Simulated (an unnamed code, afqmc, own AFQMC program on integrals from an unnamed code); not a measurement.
# The cost of calculations on Ge2SiH7

Ge2SiH7 has 10 atoms, and is taken here as neutral and with spin multiplicity 2. A run at the CCSD(T)/def2-QZVPP level (458 basis functions) needed 2.2 min in the unnamed code, on one NVIDIA H100 GPU and 1 thread of an AMD EPYC 7R13 (Zen 3).

Neighbour distances: Ge–Ge 2.43 Å, Ge–Si 2.38 Å, Ge–H 1.54 to 1.55 Å, Si–H 1.50 Å. Single points, run with the unnamed code. Settings: unrestricted. Each run used one NVIDIA H100 GPU and 1 thread of an AMD EPYC 7R13 (Zen 3).

| Method | Basis | Energy (hartree) | Correlation energy (hartree) | Wall time | Notes |
| --- | --- | --- | --- | --- | --- |
| PBE | def2-TZVP (175 functions) | −4446.87120 | – | 1.9 s |  |
| r²SCAN | def2-TZVP (175 functions) | −4447.62256 | – | 2.3 s |  |
| B3LYP | def2-TZVP (175 functions) | −4447.78916 | – | 1.8 s |  |
| PBE0 | def2-TZVP (175 functions) | −4447.01750 | – | 2.0 s |  |
| ωB97M-V | def2-TZVP (175 functions) | −4447.38222 | – | 4.3 s |  |
| B2PLYP | def2-TZVP (175 functions) | −4446.69845 | – | 2.3 s | 33 frozen orbitals |
| CCSD(T) | def2-TZVPP (236 functions) | −4444.14510 | −0.42887 | 6.5 s | 33 frozen orbitals |
| CCSD(T) | def2-QZVPP (458 functions) | −4444.25818 | −0.44899 | 2.2 min | 33 frozen orbitals |

No ratio to PBE/def2-TZVP is drawn for the higher levels, because of different settings or searches for a lower state.

The geometry is the same as above. Single point, computed with afqmc (an in-house AFQMC program). Settings: def2-SVP (117 functions); unrestricted; 19 correlated electrons; integrals made beforehand. AFQMC/CISD (phaseless, with the CISD trial state; statistical error 0.22 millihartree) result: energy −4443.44321 hartree.

The CCSD(T)/def2-QZVPP run was launched with `dft run in.yaml --threads 1 --pin off --events-out ev --progress --plain --max-ram 24576MiB --backend cuda --devices 0, --max-vram 18GiB`.

Each time is the wall time of a single run on a shared host, where other jobs can slow it. Other jobs may have used the GPU too. The times of the unnamed code are those of a development build of December 2026. Unless noted, its times include a search for a lower state from other starts. Results belong to these settings; their convergence is not shown here.
